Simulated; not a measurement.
# The cost of calculations on CaSiAs2

The system is a crystal of composition CaSiAs2. A run at the r²SCAN level (4 atoms, 8×8×8 k mesh) finished in 57 s, on 2 threads of an Arm Neoverse N1.

Cell: 4 atoms, space group R3m, edges of 8.156 Å, angles of 29°, 28.15 Å³ per atom. Single points with forces, stress and bands on a path, run with an electronic-structure code. Settings: an 8×8×8 k mesh; no spin polarisation. Each run used 2 threads of an Arm Neoverse N1.
- PBE (plane waves to 420 eV with PAW): 21 s; no gap, pressure −0.1 GPa, largest force 0.204 eV/Å
- r²SCAN (plane waves to 500 eV with PAW): 57 s; no gap, pressure −1.3 GPa, largest force 0.127 eV/Å

No cost ratio is given, since the runs differ in settings.

The r²SCAN run was launched with `dft run input.yaml --threads 2 --pin off --max-ram 2211MiB --backend cpu --events-out ev --progress --plain --runs-dir out`.

Times are wall-clock times, each measured once on a host shared with other jobs, which makes it rough. The times of the program are those of a development build of December 2026. The results hold for the settings shown, and need not be converged.
